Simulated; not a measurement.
# The cost of calculations on GeSi2H6

GeSi2H6 (SMILES [SiH2+][SiH][GeH3]) has 9 atoms, and is taken here with a charge of +1 and with spin multiplicity 2. A run at the CCSD(T)/def2-SVP level (98 basis functions) took 16 s, on 2 threads of an Arm Neoverse V2. Every run below took under a minute.

Neighbour distances: Ge–Si 2.40 Å, Si–Si 2.25 Å, Ge–H 1.53 Å, Si–H 1.48 to 1.49 Å. Single points, run with an electronic-structure code. Settings: unrestricted. Each one ran with 2 threads of an Arm Neoverse V2.
- MP2 (def2-TZVPP, 216 functions; 19 frozen orbitals): 6.9 s; energy −2656.90071 hartree, correlation energy −0.46132 hartree
- CCSD(T) (def2-SVP, 98 functions; 19 frozen orbitals): 16 s; energy −2656.42599 hartree, correlation energy −0.45747 hartree

No ratio is drawn from the two times, since the runs differ in settings.

Another geometry was used too. Neighbour distances: Ge–Si 2.38 Å, Si–Si 2.27 Å, Ge–H 1.49 Å, Si–H 1.46 to 1.47 Å. Single point, run with an electronic-structure code. Settings: def2-SVP (98 functions); unrestricted; no search from other starts. r²SCAN-D4 took 3.6 s on 2 threads of an Arm Neoverse V2. Result: energy −2658.74433 hartree.

The CCSD(T)/def2-SVP run was launched with `dft run input.yaml --threads 2 --pin off --max-ram 4350MiB --events-out events.jsonl --progress --plain --runs-dir runs`.

Each time is the wall time of a single run on a shared host, where other jobs can slow it. The program was a development build of December 2026, and later builds may differ in speed. Unless noted, its times include a search for a lower state from other starts. The results hold for the settings shown, and need not be converged.
